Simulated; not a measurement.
# CH5GeNO at 11 levels of theory: results, times and hardware

CH5GeNO has 9 atoms, and is taken here as neutral and with spin multiplicity 1. A run at the CCSD(T)/def2-TZVPP level (211 basis functions) needed 26 s, on 4 threads of an Intel Xeon 6975P-C (Granite Rapids). Every run below took under a minute.

Neighbour distances include: Ge–O 2.14 Å, C–O 1.23 Å, C–N 1.33 Å, Ge–H 1.59 Å. Single points, computed with an electronic-structure code. Each one ran with 4 threads of an Intel Xeon 6975P-C (Granite Rapids).

| Method | Basis | Energy (hartree) | Correlation energy (hartree) | HOMO–LUMO gap (eV) | Dipole (D) | Wall time | Notes |
| --- | --- | --- | --- | --- | --- | --- | --- |
| LDA | def2-TZVPP (211 functions) | −2243.62048 | – | 2.24 | – | 0.65 s |  |
| BLYP-D4 | def2-TZVPP (211 functions) | −2248.17015 | – | 2.36 | – | 0.95 s |  |
| B97M-V | def2-TZVPP (211 functions) | −2247.72178 | – | 2.96 | – | 2.9 s |  |
| r²SCAN-D4 | def2-TZVPP (211 functions) | −2248.04129 | – | 2.81 | 7.54 | 1.8 s | also forces |
| CAM-B3LYP-D4 | def2-TZVPP (211 functions) | −2248.19869 | – | 6.97 | – | 1.5 s |  |
| HSE06-D4 | def2-TZVPP (211 functions) | −2247.68195 | – | 3.71 | – | 1.6 s |  |
| PBE0-D4 | def2-TZVPP (211 functions) | −2247.69034 | – | 4.50 | – | 1.2 s |  |
| B2PLYP | def2-TZVPP (211 functions) | −2247.64488 | – | – | – | 2.3 s | 12 frozen orbitals |
| MP2 | def2-QZVPP (410 functions) | −2246.71791 | −1.15951 | – | – | 9.5 s | 12 frozen orbitals |
| RPA@PBE | def2-TZVPP (211 functions) | −2246.79754 | −1.35547 | – | – | 2.3 s | 12 frozen orbitals |
| CCSD(T) | def2-TZVPP (211 functions) | −2246.41761 | −0.90950 | – | – | 26 s | 12 frozen orbitals |

At the same numerical settings on the same kind of machine, B2PLYP/def2-TZVPP took about 0.78 times as long as B97M-V/def2-TZVPP, RPA@PBE/def2-TZVPP about 0.78 times and CCSD(T)/def2-TZVPP about 8.8 times. A ratio under one can come from fewer iterations or a quieter host. No ratio to B97M-V/def2-TZVPP is drawn for MP2/def2-QZVPP, since the runs differ in settings.

The CCSD(T)/def2-TZVPP run was launched with `dft run in.yaml --threads 4 --pin off --events-out ev --progress --plain --max-ram 10444MiB`.

Each time is the wall time of a single run on a host shared with other jobs, which makes it rough. The program was a development build of December 2026, and later builds may differ in speed. Unless noted, its times include a search for a lower state from other starts. The results hold for the settings shown, and need not be converged.
